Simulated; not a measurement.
# What PBE and PBE0 cost for InN6H18

InN6H18 has 25 atoms, and is taken here with a charge of +3 and with spin multiplicity 3, which need not be its ground state. A run at the PBE0-D4/def2-TZVP level (344 basis functions) needed 3.9 min, on 4 threads of an Intel Xeon at 2.5 GHz.

Neighbour distances: In–N 2.34 Å, N–H 1.03 Å. Single points, computed with an electronic-structure code. Settings: def2-TZVP (344 functions); unrestricted; no search from other starts; core potential. Each one ran with 4 threads of an Intel Xeon at 2.5 GHz.

| Method | Energy (hartree) | Wall time | Notes |
| --- | --- | --- | --- |
| PBE-D4 | −528.11357 | 48 s | started from an earlier run |
| r²SCAN-D4 | −528.39396 | 89 s | started from an earlier run |
| PBE0-D4 | −528.11401 | 3.9 min |  |

No ratio to PBE-D4 is drawn for r²SCAN-D4 or PBE0-D4, because of different settings or a start from an earlier run.

The PBE0-D4 run was launched with `dft run in.yaml --threads 4 --pin off --events-out ev --progress --plain --max-ram 4787MiB`.

Times are wall-clock times, each measured once on a shared host, where other jobs can slow it. The times of the program are those of a development build of December 2026. The results hold for the settings shown, and need not be converged.
